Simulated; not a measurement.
# MgSiSb2: results and run times by method

The system is a crystal of composition MgSiSb2. A run at the HSE06 level (8 atoms, 4×4×4 k mesh) needed 99 s, on one NVIDIA H100 GPU and 2 threads of an AMD EPYC 7R13 (Zen 3). Every run below took under ten minutes.

Cell: 8 atoms, space group R3m, edges of 14.740 Å, angles of 17.3°, 30.98 Å³ per atom. Single points with forces, stress and bands on a path, computed with an electronic-structure code. Settings: no spin polarisation.
- PBE (plane waves to 420 eV with PAW; 6×6×6 mesh; also fields on a grid): 38 s on 2 threads of an AMD EPYC 7R13 (Zen 3); no gap, pressure 1.0 GPa, largest force 0.214 eV/Å
- r²SCAN (plane waves to 500 eV with PAW; 6×6×6 mesh): 38 s on 2 threads of an AMD EPYC 7R13 (Zen 3); no gap, pressure 0.0 GPa, largest force 0.002 eV/Å
- HSE06 (plane waves to 420 eV with PAW; 4×4×4 mesh): 99 s on one NVIDIA H100 GPU and 2 threads of an AMD EPYC 7R13 (Zen 3); no gap, pressure −0.4 GPa, largest force 0.118 eV/Å

No ratio to PBE is drawn for r²SCAN or HSE06, since the runs differ in hardware or settings.

Starting cell: 4 atoms, space group R3m, edges of 7.850 Å, angles of 32.8°, 31.50 Å³ per atom. Relaxations of cell and atoms, computed with an electronic-structure code. Further output: fields on a grid. Settings: a 6×6×6 k mesh; no spin polarisation. Hardware for each run: 2 threads of an Arm Neoverse V2.
- LDA (plane waves to 420 eV with PAW): 34 s; relaxed volume 29.48 Å³/atom, no gap
- r²SCAN (plane waves to 500 eV with PAW): 67 s; relaxed volume 30.81 Å³/atom, no gap

No cost ratio is given, since the runs differ in settings.

Starting cell: 4 atoms, space group R3m, edges of 7.767 Å, angles of 32.9°, 30.81 Å³ per atom. Relaxation of cell and atoms, run with an electronic-structure code. Further output: fields on a grid. Settings: plane waves to 420 eV with PAW; a 4×4×4 k mesh; no spin polarisation. HSE06 took 6.7 min on 2 threads of an Arm Neoverse V2. Result: relaxed volume 30.83 Å³/atom, no gap.

The HSE06 (relaxation) run was launched with `dft run input.yaml --threads 2 --pin off --max-ram 2211MiB --backend cpu --events-out ev --progress --plain --runs-dir out`.

Times are wall-clock times, each measured once on a host shared with other jobs, which makes it rough. Other jobs may have used the GPU too. The times of the program are those of a development build of December 2026. The results hold for the settings shown, and need not be converged.
